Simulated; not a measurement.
# C4H5Ga: results and run times by method

C4H5Ga has 10 atoms, and is taken here as neutral and with spin multiplicity 1. A run at the r²SCAN-D4/def2-SVP level (113 basis functions) needed 1.3 s, on 2 threads of an Intel Xeon Platinum 8488C (Sapphire Rapids).

Neighbour distances: Ga–C 2.03 Å, C–C 1.28 to 1.49 Å, Ga–H 1.78 Å, C–H 1.08 to 1.09 Å. Single points, run with an electronic-structure code. Each run used 2 threads of an Intel Xeon Platinum 8488C (Sapphire Rapids).
- r²SCAN-D4 (def2-SVP, 113 functions; no search from other starts): 1.3 s; energy −2079.65901 hartree
- HF (STO-3G, 43 functions): 0.34 s; energy −2053.12724 hartree

No ratio is drawn from the two times, since the runs differ in settings.

The r²SCAN-D4/def2-SVP run was launched with `dft run input.yaml --threads 2 --pin off --max-ram 4350MiB --events-out events.jsonl --progress --plain --runs-dir runs`.

Each time is the wall time of a single run on a shared host, where other jobs can slow it. The program was a development build of December 2026, and later builds may differ in speed. Unless noted, its times include a search for a lower state from other starts. Results belong to these settings; their convergence is not shown here.
